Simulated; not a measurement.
# C4H7GeNO at 3 levels of theory: results, times and hardware

C4H7GeNO (SMILES Cc1co[c]([GeH3])n1) has 14 atoms, and is taken here as neutral and with spin multiplicity 1. A run at the CCSD(T)/def2-SVP level (151 basis functions) finished in 3.8 min, on 2 threads of an AMD EPYC (Zen 3). Every run below took under five minutes.

Neighbour distances include: Ge–C 1.95 Å, C–O 1.37 to 1.38 Å, C–N 1.31 to 1.39 Å, C–C 1.38 to 1.49 Å. Single points, computed with an electronic-structure code. Each run used 2 threads of an AMD EPYC (Zen 3).

| Method | Basis | Energy (hartree) | Correlation energy (hartree) | Wall time | Notes |
| --- | --- | --- | --- | --- | --- |
| MP2 | def2-TZVPP (332 functions) | −2361.64116 | −1.33774 | 60 s | 15 frozen orbitals |
| CCSD(T) | def2-SVP (151 functions) | −2360.90796 | −1.19259 | 3.8 min | 15 frozen orbitals |

No ratio is drawn from the two times, since the runs differ in settings.

Another geometry was used too. Neighbour distances include: Ge–C 1.92 Å, C–O 1.34 to 1.35 Å, C–N 1.30 to 1.37 Å, C–C 1.36 to 1.48 Å. Single point, computed with an electronic-structure code. Settings: def2-SVP (151 functions); no search from other starts. r²SCAN-D4 took 7.2 s on 2 threads of an AMD EPYC (Zen 3). Result: energy −2362.95548 hartree, HOMO–LUMO gap 5.01 eV.

The CCSD(T)/def2-SVP run was launched with `dft run input.yaml --threads 2 --pin off --max-ram 5220MiB --events-out events.jsonl --progress --plain --runs-dir runs`.

Each time is the wall time of a single run on a host shared with other jobs, which makes it rough. The program was a development build of December 2026, and later builds may differ in speed. Unless noted, its times include a search for a lower state from other starts. The results hold for the settings shown, and need not be converged.
